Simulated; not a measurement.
# CH4BLiSi at 3 levels of theory: results, times and hardware

CH4BLiSi has 8 atoms, and is taken here as neutral and with spin multiplicity 1. A run at the CCSD(T)/def2-TZVP level (137 basis functions) took 19 s, on 1 thread of an Arm Neoverse V1. Every run below took under a minute.

Neighbour distances include: Si–C 1.79 Å, Li–Si 2.39 Å, B–C 1.49 Å, Li–B 2.55 Å. Single points, computed with an electronic-structure code. Each one ran with 1 thread of an Arm Neoverse V1.
- PBE0 (def2-TZVPD, 170 functions; also forces): 7.2 s; energy −362.13401 hartree, HOMO–LUMO gap 4.42 eV, dipole 4.57 D
- CCSD(T) (def2-TZVP, 137 functions; 7 frozen orbitals): 19 s; energy −361.72805 hartree, correlation energy −0.47813 hartree

No cost ratio is given, since the runs differ in settings.

Another geometry was used too. Neighbour distances include: Si–C 1.82 Å, Li–Si 2.46 Å, B–C 1.47 Å, Li–B 2.65 Å. Single point, run with an electronic-structure code. Settings: def2-SVP (75 functions); no search from other starts. r²SCAN-D4 took 2.4 s on 1 thread of an Arm Neoverse V1. Result: energy −362.10847 hartree.

The CCSD(T)/def2-TZVP run was launched with `dft run input.yaml --threads 1 --pin off --max-ram 2610MiB --events-out events.jsonl --progress --plain --runs-dir runs`.

Times are wall-clock times, each measured once on a shared host, where other jobs can slow it. The program was a development build of December 2026, and later builds may differ in speed. Unless noted, its times include a search for a lower state from other starts. The results hold for the settings shown, and need not be converged.
